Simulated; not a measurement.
# What PBE and RPA@PBE cost for C6H9Br3FeN3

C6H9Br3FeN3 has 22 atoms, and is taken here as neutral and with spin multiplicity 2. A run at the RPA@PBE/def2-TZVP level (522 basis functions) finished in 9.0 s, on one NVIDIA H100 GPU and 2 threads of an AMD EPYC 7R13 (Zen 3), building on an earlier run.

Neighbour distances include: Fe–Br 2.38 to 2.43 Å, Fe–N 1.86 to 1.94 Å, C–N 1.17 Å, C–C 1.45 Å. Single points, computed with an electronic-structure code. Settings: unrestricted; no search from other starts. Hardware for each run: one NVIDIA H100 GPU and 2 threads of an AMD EPYC 7R13 (Zen 3).

| Method | Basis | Energy (hartree) | Correlation energy (hartree) | Dipole (D) | Wall time | Notes |
| --- | --- | --- | --- | --- | --- | --- |
| PBE-D4 | def2-TZVP (522 functions) | −9382.93592 | – | 6.97 | 4.2 s | density fitting; started from an earlier run; also forces |
| r²SCAN-D4 | def2-TZVP (522 functions) | −9384.50388 | – | 7.56 | 7.5 s | density fitting; started from an earlier run; also forces |
| HF | 6-31G (207 functions) | −9374.07072 | – | – | 4.9 s |  |
| B3LYP-D4 | 6-31G (207 functions) | −9383.40079 | – | – | 7.0 s |  |
| PBE0-D4 | def2-TZVP (522 functions) | −9383.17430 | – | – | 10 s | density fitting; started from an earlier run |
| MP2 | def2-TZVP (522 functions) | −9378.52964 | −2.90000 | – | 13 s | 41 frozen orbitals; started from an earlier run |
| RPA@PBE | def2-TZVP (522 functions) | −9379.87443 | −4.59892 | – | 9.0 s | 41 frozen orbitals; started from an earlier run |

No ratio to PBE-D4/def2-TZVP is drawn for the higher levels, because of different settings or a start from an earlier run. ⟨S²⟩ of the unrestricted determinant reaches 1.32, against 0.75 for a pure spin state.

The RPA@PBE/def2-TZVP run was launched with `dft run in.yaml --threads 2 --pin off --events-out ev --progress --plain --max-ram 22528MiB --backend cuda --devices 0, --max-vram 18GiB`.

Each time is the wall time of a single run on a shared host, where other jobs can slow it. Other jobs may have used the GPU too. The program was a development build of December 2026, and later builds may differ in speed. The results hold for the settings shown, and need not be converged.
